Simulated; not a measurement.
# CH7FOSi2: results and run times by method

CH7FOSi2 (SMILES C[SiH2][SiH](O)F) has 12 atoms, and is taken here as neutral and with spin multiplicity 1. A run at the CCSD(T)/def2-TZVPP level (275 basis functions) took 6.1 min, on 4 threads of an Arm Neoverse N1. Every run below took under ten minutes.

Neighbour distances include: Si–Si 2.34 Å, Si–F 1.61 Å, Si–O 1.64 Å, Si–C 1.87 Å. Single points, run with an electronic-structure code. Hardware for each run: 4 threads of an Arm Neoverse N1.

| Method | Basis | Energy (hartree) | Correlation energy (hartree) | HOMO–LUMO gap (eV) | Dipole (D) | Wall time | Notes |
| --- | --- | --- | --- | --- | --- | --- | --- |
| BLYP-D4 | def2-TZVPP (275 functions) | −796.57057 | – | 5.70 | – | 3.5 s |  |
| revPBE-D4 | def2-TZVPP (275 functions) | −796.43434 | – | 5.75 | – | 3.5 s |  |
| B97M-V | def2-TZVPP (275 functions) | −796.40339 | – | 6.14 | – | 17 s |  |
| r²SCAN-D4 | def2-TZVPP (275 functions) | −796.45514 | – | 6.32 | 1.06 | 8.5 s | also forces |
| HSE06-D4 | def2-TZVPP (275 functions) | −796.12002 | – | 6.98 | – | 6.5 s |  |
| LC-ωPBE | def2-TZVPP (275 functions) | −796.30919 | – | 12.52 | – | 4.9 s |  |
| PBE0-D4 | def2-TZVPP (275 functions) | −796.14401 | – | 7.75 | – | 6.0 s |  |
| B2PLYP | def2-TZVPP (275 functions) | −796.22752 | – | – | – | 11 s | 13 frozen orbitals |
| MP2 | def2-QZVPP (521 functions) | −795.37597 | −0.98811 | – | – | 42 s | 13 frozen orbitals |
| RPA@PBE | def2-TZVPP (275 functions) | −795.80137 | −1.51015 | – | – | 9.5 s | 13 frozen orbitals |
| CCSD(T) | def2-TZVPP (275 functions) | −795.35125 | −0.99230 | – | – | 6.1 min | 13 frozen orbitals |

With matching settings and hardware, B2PLYP/def2-TZVPP took about 3.0 times as long as BLYP-D4/def2-TZVPP, RPA@PBE/def2-TZVPP about 2.7 times and CCSD(T)/def2-TZVPP about 110 times. No ratio to BLYP-D4/def2-TZVPP is drawn for r²SCAN-D4/def2-TZVPP or MP2/def2-QZVPP, since the runs differ in settings.

The CCSD(T)/def2-TZVPP run was launched with `dft run in.yaml --threads 4 --pin off --events-out ev --progress --plain --max-ram 10444MiB`.

Times are wall-clock times, each measured once on a host shared with other jobs, which makes it rough. The times of the program are those of a development build of December 2026. Unless noted, its times include a search for a lower state from other starts. Results belong to these settings; their convergence is not shown here.
